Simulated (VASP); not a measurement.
The cost of calculations on MgNb2O4

The system is a crystal of composition MgNb2O4. A run at the r²SCAN level (14 atoms, 6×6×6 k mesh) took 17 min in VASP, with 1 MPI rank on an Intel Xeon (Emerald Rapids).

Cell: 14 atoms, space group Fd-3m, edges of 6.159 Å, angles of 60°, 11.80 Å³ per atom. Single points with forces and stress, computed with VASP 6.6.1. Settings: a 6×6×6 k mesh; no spin polarisation.

Method  Basis                       Gap (eV)  Pressure (GPa)  Largest force (eV/Å)  Wall time  Hardware                                                 Notes
PBE     PAW (Mg, Nb_sv, O), 520 eV  none      −0.3            0.003                 3.5 min    1 MPI rank, Intel Xeon Platinum 8488C (Sapphire Rapids)  also fields on a grid
r²SCAN  PAW (Mg, Nb_sv, O), 660 eV  none      −4.1            0.021                 17 min     1 MPI rank, Intel Xeon (Emerald Rapids)

No cost ratio is given, since the runs differ in hardware and settings. The time of r²SCAN includes a first step with PBE, which took 4.9 min.

Each step of the r²SCAN run was launched with:
    mpirun -np 1 vasp_std > vasp.out

Times are wall-clock times, each measured once on a shared host, where other jobs can slow it. Results belong to these settings; their convergence is not shown here.
